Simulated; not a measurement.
# What r²SCAN and CCSD(T) cost for C6H6OS

C6H6OS (SMILES Cc1cscc1C=O) has 14 atoms, and is taken here as neutral and with spin multiplicity 1. A run at the CCSD(T)/def2-SVP level (146 basis functions) needed 40 s, on 2 threads of an Intel Xeon Platinum 8488C (Sapphire Rapids). Every run below took under a minute.

Neighbour distances: C–S 1.71 to 1.74 Å, C–O 1.21 Å, C–C 1.37 to 1.50 Å, C–H 1.09 to 1.12 Å. Single points, run with an electronic-structure code. Each one ran with 2 threads of an Intel Xeon Platinum 8488C (Sapphire Rapids).
- MP2 (def2-TZVPP, 343 functions; 12 frozen orbitals): 16 s; energy −704.56571 hartree, correlation energy −1.36312 hartree
- CCSD(T) (def2-SVP, 146 functions; 12 frozen orbitals): 40 s; energy −703.91827 hartree, correlation energy −1.20102 hartree

No cost ratio is given, since the runs differ in settings.

Another geometry was used too. Neighbour distances: C–S 1.70 to 1.73 Å, C–O 1.21 Å, C–C 1.36 to 1.49 Å, C–H 1.07 to 1.11 Å. Single point, run with an electronic-structure code. Settings: def2-SVP (146 functions); no search from other starts. r²SCAN-D4 took 2.3 s on 2 threads of an Intel Xeon Platinum 8488C (Sapphire Rapids). Result: energy −705.10471 hartree, HOMO–LUMO gap 3.68 eV.

The CCSD(T)/def2-SVP run was launched with `dft run input.yaml --threads 2 --pin off --max-ram 5220MiB --events-out events.jsonl --progress --plain --runs-dir runs`.

Times are wall-clock times, each measured once on a shared host, where other jobs can slow it. The program was a development build of December 2026, and later builds may differ in speed. Unless noted, its times include a search for a lower state from other starts. The results hold for the settings shown, and need not be converged.
